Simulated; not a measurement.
# What LDA and CCSD(T) cost for CH4F3GeN

CH4F3GeN (SMILES C[NH][Ge]([F])([F])[F]) has 10 atoms, and is taken here as neutral and with spin multiplicity 1. A run at the CCSD(T)/def2-TZVPP level (259 basis functions) finished in 8.7 min, on 4 threads of an Arm Neoverse V2. Every run below took under ten minutes.

Neighbour distances include: Ge–F 1.71 Å, Ge–N 1.78 Å, C–N 1.46 Å, N–H 1.01 Å. Single points, run with an electronic-structure code. Each run used 4 threads of an Arm Neoverse V2.

| Method | Basis | Energy (hartree) | Correlation energy (hartree) | HOMO–LUMO gap (eV) | Dipole (D) | Wall time | Notes |
| --- | --- | --- | --- | --- | --- | --- | --- |
| LDA | def2-TZVPP (259 functions) | −2466.22804 | – | 4.75 | – | 1.6 s |  |
| BLYP-D4 | def2-TZVPP (259 functions) | −2472.11646 | – | 4.84 | – | 2.6 s |  |
| B97M-V | def2-TZVPP (259 functions) | −2471.60188 | – | 5.65 | – | 12 s |  |
| r²SCAN-D4 | def2-TZVPP (259 functions) | −2471.92661 | – | 5.66 | 3.57 | 6.5 s | also forces |
| BHLYP-D4 | def2-TZVPP (259 functions) | −2471.93275 | – | 9.90 | – | 4.6 s |  |
| HSE06-D4 | def2-TZVPP (259 functions) | −2471.43742 | – | 6.74 | – | 4.5 s |  |
| PBE0-D4 | def2-TZVPP (259 functions) | −2471.45403 | – | 7.53 | – | 4.1 s |  |
| PBE-QIDH | def2-TZVPP (259 functions) | −2471.08225 | – | – | – | 8.0 s | 14 frozen orbitals |
| MP2 | def2-QZVPP (494 functions) | −2470.44937 | −1.73971 | – | – | 35 s | 14 frozen orbitals |
| RPA@PBE | def2-TZVPP (259 functions) | −2470.64567 | −2.09104 | – | – | 8.5 s | 14 frozen orbitals |
| CCSD(T) | def2-TZVPP (259 functions) | −2470.08267 | −1.43489 | – | – | 8.7 min | 14 frozen orbitals |

At the same numerical settings on the same kind of machine, PBE-QIDH/def2-TZVPP took about 5.2 times as long as LDA/def2-TZVPP, RPA@PBE/def2-TZVPP about 5.5 times and CCSD(T)/def2-TZVPP about 340 times. No ratio to LDA/def2-TZVPP is drawn for r²SCAN-D4/def2-TZVPP or MP2/def2-QZVPP, since the runs differ in settings.

The CCSD(T)/def2-TZVPP run was launched with `dft run in.yaml --threads 4 --pin off --events-out ev --progress --plain --max-ram 11315MiB`.

Times are wall-clock times, each measured once on a shared host, where other jobs can slow it. The program was a development build of December 2026, and later builds may differ in speed. Unless noted, its times include a search for a lower state from other starts. Results belong to these settings; their convergence is not shown here.
